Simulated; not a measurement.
# Timings for C4H11BSi: r²SCAN, CCSD(T) and more

C4H11BSi (SMILES BC[SiH](C)C=C) has 17 atoms, and is taken here as neutral and with spin multiplicity 1. A run at the CCSD(T)/def2-SVP level (143 basis functions) needed 12 s, on 2 threads of an Intel Xeon 6975P-C (Granite Rapids). Every run below took under a minute.

Neighbour distances include: Si–C 1.88 to 1.92 Å, C–C 1.34 Å, B–C 1.54 Å, Si–H 1.50 Å. Single points, run with an electronic-structure code. Each run used 2 threads of an Intel Xeon 6975P-C (Granite Rapids).
- PBE0 (def2-SVPD, 212 functions; also forces): 5.4 s; energy −472.79015 hartree, HOMO–LUMO gap 6.62 eV, dipole 0.84 D
- MP2 (def2-TZVPP, 351 functions; 10 frozen orbitals): 9.0 s; energy −472.46230 hartree, correlation energy −0.90422 hartree
- CCSD(T) (def2-SVP, 143 functions; 10 frozen orbitals): 12 s; energy −472.10073 hartree, correlation energy −0.84625 hartree

No ratio to PBE0/def2-SVPD is drawn for MP2/def2-TZVPP or CCSD(T)/def2-SVP, since the runs differ in settings.

Another geometry was used too. Neighbour distances include: Si–C 1.89 to 1.93 Å, C–C 1.32 Å, B–C 1.54 Å, Si–H 1.48 Å. Single point, computed with an electronic-structure code. Settings: def2-SVP (143 functions); no search from other starts. r²SCAN-D4 took 1.6 s on 2 threads of an Intel Xeon 6975P-C (Granite Rapids). Result: energy −472.98467 hartree, HOMO–LUMO gap 5.05 eV.

The CCSD(T)/def2-SVP run was launched with `dft run input.yaml --threads 2 --pin off --max-ram 5220MiB --events-out events.jsonl --progress --plain --runs-dir runs`.

Times are wall-clock times, each measured once on a shared host, where other jobs can slow it. The program was a development build of December 2026, and later builds may differ in speed. Unless noted, its times include a search for a lower state from other starts. Results belong to these settings; their convergence is not shown here.
